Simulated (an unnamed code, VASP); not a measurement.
# Timings for Li3Sb: PBE, G₀W₀@PBE and more

The system is a crystal of composition Li3Sb. A run at the G₀W₀@PBE level (4 atoms, 6×6×6 k mesh) took 27 s in the unnamed code, on one NVIDIA H100 GPU and 2 threads of an AMD EPYC 7R13 (Zen 3).

Cell: 4 atoms, space group Fm-3m, edges of 4.626 Å, angles of 60°, 17.50 Å³ per atom. Single points, run with the unnamed code. Settings: no spin polarisation.

| Method | Basis | k mesh | Gap (eV) | Pressure (GPa) | Wall time | Hardware | Notes |
| --- | --- | --- | --- | --- | --- | --- | --- |
| PBE | PAW, 420 eV | 8×8×8 | 0.72 | 0.1 | 1.5 s | 2 threads, AMD EPYC 7R13 (Zen 3) | also forces, stress, bands on a path and fields on a grid |
| r²SCAN | PAW, 500 eV | 8×8×8 | 1.11 | 0.0 | 2.5 s | 2 threads, AMD EPYC 7R13 (Zen 3) | also forces, stress, bands on a path and fields on a grid |
| HSE06 | PAW, 420 eV | 6×6×6 | 1.20 | −0.4 | 1.9 min | 1 × NVIDIA H100 + 2 threads, AMD EPYC 7R13 (Zen 3) | also forces, stress and bands on a path |
| PBE0 | PAW, 420 eV | 6×6×6 | 1.81 | −0.4 | 1.8 min | 1 × NVIDIA H100 + 2 threads, AMD EPYC 7R13 (Zen 3) | also forces, stress and bands on a path |
| G₀W₀@HSE06 | PAW, 420 eV | 6×6×6 | 1.63 | – | 63 s | 1 × NVIDIA H100 + 2 threads, AMD EPYC 7R13 (Zen 3) | 518 empty bands; screening to 220 eV; contour deformation |
| G₀W₀@PBE | PAW, 420 eV | 6×6×6 | 1.41 | – | 27 s | 1 × NVIDIA H100 + 2 threads, AMD EPYC 7R13 (Zen 3) | 518 empty bands; screening to 220 eV; contour deformation |
| G₀W₀@PBE0 | PAW, 420 eV | 6×6×6 | 1.80 | – | 49 s | 1 × NVIDIA H100 + 2 threads, AMD EPYC 7R13 (Zen 3) | 518 empty bands; screening to 220 eV; contour deformation |

No ratio to PBE is drawn for the higher levels, since the runs differ in hardware or settings. The 1.63 eV of G₀W₀@HSE06 is a quasiparticle gap; its starting point has 1.20 eV.

The starting cell is the same as above. Relaxation of cell and atoms, computed with VASP 6.6.1. Settings: plane waves to 750 eV with PAW (Li_sv, Sb); a 4×4×4 k mesh; no spin polarisation. HSE06 result: relaxed volume 17.10 Å³/atom, gap 1.26 eV.

HSE06 includes a first relaxation with PBE.

Starting cell: 4 atoms, space group Fm-3m, edges of 4.638 Å, angles of 60°, 17.64 Å³ per atom. Relaxations of cell and atoms, run with the unnamed code. Settings: an 8×8×8 k mesh; no spin polarisation.

| Method | Basis | Relaxed volume (Å³/atom) | Gap (eV) | Wall time | Hardware | Notes |
| --- | --- | --- | --- | --- | --- | --- |
| PBE | PAW, 520 eV | 17.54 | 0.72 | 18 s | 1 thread, Arm Neoverse N1 | also fields on a grid |
| r²SCAN | PAW, 500 eV | 17.52 | 1.11 | 22 s | 1 thread, Arm Neoverse V1 |  |

No ratio is drawn from the two times, since the runs differ in hardware and settings.

The r²SCAN (relaxation) run was launched with `dft run input.yaml --threads 1 --pin off --max-ram 2560MiB --backend cpu --events-out ev --progress --plain --runs-dir out`.

Each time is the wall time of a single run on a host shared with other jobs, which makes it rough. Other jobs may have used the GPU too. The times of the unnamed code are those of a development build of December 2026. Gaps are read on the k mesh, which can miss the band edges. The results hold for the settings shown, and need not be converged.
